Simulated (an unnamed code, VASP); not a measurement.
How long does HSE06 take for AmCl3?

The system is a crystal of composition AmCl3. A run at the HSE06 level (4 atoms, 4×4×4 k mesh) finished in 98 s in the unnamed code, on 2 threads of an Intel Xeon 6975P-C (Granite Rapids), building on an earlier run.

Cell: 4 atoms, space group Pm-3m, edges of 5.464 Å, angles of 90°, 40.78 Å³ per atom. Single points with forces, stress and populations, computed with the unnamed code. Settings: plane waves to 420 eV with PAW; a 4×4×4 k mesh. Each run used 2 threads of an Intel Xeon 6975P-C (Granite Rapids).

Method  Gap (eV)  Pressure (GPa)  Net moment (μB)  Wall time  Notes
PBE+U   2.93      −0.8            –                3.4 s      U = 4 eV on Am; no spin polarisation
HSE06   2.25      −0.6            6.00             98 s       spin-polarised; started from an earlier run; also fields on a grid

No cost ratio is given, since the runs differ in settings.

Another cell: 4 atoms, space group Pm-3m, edges of 5.493 Å, angles of 90°, 41.43 Å³ per atom. Single points with fields on a grid, run with VASP 6.6.1. Settings: a 6×6×6 k mesh.

Method  Basis                 Gap (eV)  Pressure (GPa)  Net moment (μB)  Hardware                                                 Notes
PBE     PAW (Am, Cl), 500 eV  none      −2.7            –                1 MPI rank, Intel Xeon Platinum 8488C (Sapphire Rapids)  no spin polarisation
r²SCAN  PAW (Am, Cl), 800 eV  none      −1.6            6.00             4 MPI ranks, Intel Xeon Platinum 8559C (Emerald Rapids)  spin-polarised; also populations

The HSE06 run was launched with:
    dft run input.yaml --threads 2 --pin off --max-ram 3072MiB --backend cpu --events-out ev --progress --plain --runs-dir out

Times are wall-clock times, each measured once on a shared host, where other jobs can slow it. The unnamed code was a development build of December 2026, and later builds may differ in speed. With spin, its times can include a search for a lower state. Gaps are read on the k mesh, which can miss the band edges. Some runs may not have reached the lowest state. The results hold for the settings shown, and need not be converged.
